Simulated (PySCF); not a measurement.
# How long does PBE0 take for C5H7BClNSi?

C5H7BClNSi (SMILES Cc1bnc([SiH3])cc1Cl) has 16 atoms, and is taken here as neutral and with spin multiplicity 1. A run at the PBE0/def2-SVP level (169 basis functions) took 11 s in PySCF, on 1 thread of an Intel Xeon 6975P-C (Granite Rapids). Every run below took under a minute.

Neighbour distances include: C–Cl 1.74 Å, Si–C 1.89 Å, C–N 1.34 Å, C–C 1.39 to 1.49 Å. Single point, run with PySCF 2.14.0 (with in-house routines). Settings: def2-SVP (169 functions); density fitting; continuum solvent, tetrahydrofuran. PBE0 took 11 s on 1 thread of an Intel Xeon 6975P-C (Granite Rapids). Result: energy −1022.96824 hartree, HOMO–LUMO gap 4.94 eV, dipole 1.87 D.

The geometry is the same as above. NMR calculation, computed with PySCF 2.14.0 (with in-house routines). Settings: pcSseg-1 (202 functions); density fitting; continuum solvent, tetrahydrofuran. KT3 took 23 s on 1 thread of an Intel Xeon 6975P-C (Granite Rapids). Result: mean C shielding 73.4 ppm, mean H shielding 27.95 ppm, HOMO–LUMO gap 2.94 eV.

Each time is the wall time of a single run on a host shared with other jobs, which makes it rough. Results belong to these settings; their convergence is not shown here.
